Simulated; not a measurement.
# What r²SCAN0 and r²SCANh cost for C2H7BN

C2H7BN has 11 atoms, and is taken here with a charge of +1 and with spin multiplicity 1. A run at the r²SCANh/pcseg-2 level (218 basis functions) took 3.1 s, on 4 threads of an Arm Neoverse V1.

Neighbour distances: B–N 1.41 Å, B–C 1.54 to 1.58 Å, N–H 1.01 Å, C–H 1.09 to 1.10 Å. Single points, computed with an electronic-structure code. Each one ran with 4 threads of an Arm Neoverse V1.
- r²SCAN0-D3(BJ)-ATM (cc-pVDZ, 91 functions): 3.7 s; energy −159.60502 hartree
- r²SCANh (pcseg-2, 218 functions; density fitting; also forces): 3.1 s; energy −159.66290 hartree

No cost ratio is given, since the runs differ in settings.

The r²SCANh/pcseg-2 run was launched with `dft run in.yaml --threads 4 --pin off --events-out ev --progress --plain --max-ram 10444MiB`.

Each time is the wall time of a single run on a host shared with other jobs, which makes it rough. The program was a development build of December 2026, and later builds may differ in speed. Unless noted, its times include a search for a lower state from other starts. Results belong to these settings; their convergence is not shown here.
